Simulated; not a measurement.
# Si2H6SF2 at 2 levels of theory: results, times and hardware

Si2H6SF2 has 11 atoms, and is taken here as neutral and with spin multiplicity 1. A geometry optimisation at the PBE0-D4/def2-SVP level (112 basis functions) finished in 19 s, on 2 threads of an Intel Xeon 6975P-C (Granite Rapids). Every run below took under a minute.

Neighbour distances at the start: Si–Si 2.26 Å, Si–F 1.63 Å, S–H 1.35 to 1.36 Å, Si–H 1.48 to 1.50 Å. No bond of normal length joins Si2H4F2 and H2S, which come within 2.25 Å. Geometry optimisation, run with an electronic-structure code. Settings: def2-SVP (112 functions). PBE0-D4 took 19 s on 2 threads of an Intel Xeon 6975P-C (Granite Rapids). Result: energy −1179.53623 hartree, dipole 2.26 D.

Neighbour distances at the start: Si–Si 2.26 Å, Si–F 1.66 to 1.67 Å, S–H 1.36 to 1.37 Å, Si–H 1.50 to 1.51 Å. No bond of normal length joins Si2H4F2 and H2S, which come within 1.84 Å. Geometry optimisation, run with an electronic-structure code. Settings: cc-pVDZ (112 functions). PBE took 20 s on 2 threads of an AMD EPYC 7B13 (Zen 3). Result: energy −1179.89299 hartree, dipole 1.79 D.

The PBE0-D4/def2-SVP run was launched with `dft run input.yaml --threads 2 --pin off --max-ram 3072MiB --backend cpu --events-out ev --progress --plain --runs-dir out`.

Each time is the wall time of a single run on a shared host, where other jobs can slow it. The program was a development build of December 2026, and later builds may differ in speed. Unless noted, its times include a search for a lower state from other starts. Results belong to these settings; their convergence is not shown here.
